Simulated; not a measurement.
C5H7Cl: results and run times by method

C5H7Cl (SMILES C=CC(C)=CCl) has 13 atoms, and is taken here as neutral and with spin multiplicity 1. A run at the CCSD(T)/def2-SVP level (123 basis functions) took 48 s, on 2 threads of an Intel Xeon at 2.5 GHz (Skylake/Cascade Lake).

Neighbour distances: C–Cl 1.74 Å, C–C 1.34 to 1.50 Å, C–H 1.09 to 1.10 Å. Single points, computed with an electronic-structure code. Hardware for each run: 2 threads of an Intel Xeon at 2.5 GHz (Skylake/Cascade Lake).

Method   Basis                       Energy (hartree)  Correlation energy (hartree)  Wall time  Notes
MP2      def2-TZVPP (295 functions)  −653.96991        −1.01064                      43 s       10 frozen orbitals
CCSD(T)  def2-SVP (123 functions)    −653.49179        −0.90415                      48 s       10 frozen orbitals

No cost ratio is given, since the runs differ in settings.

Another geometry was used too. Neighbour distances: C–Cl 1.72 Å, C–C 1.33 to 1.50 Å, C–H 1.08 to 1.09 Å. Single point, run with an electronic-structure code. Settings: def2-SVP (123 functions); no search from other starts. r²SCAN-D4 took 8.7 s on 2 threads of an Intel Xeon at 2.5 GHz (Skylake/Cascade Lake). Result: energy −654.46960 hartree, HOMO–LUMO gap 4.03 eV.

The CCSD(T)/def2-SVP run was launched with:
    dft run input.yaml --threads 2 --pin off --max-ram 5220MiB --events-out events.jsonl --progress --plain --runs-dir runs

Each time is the wall time of a single run on a shared host, where other jobs can slow it. The times of the program are those of a development build of December 2026. Unless noted, its times include a search for a lower state from other starts. The results hold for the settings shown, and need not be converged.
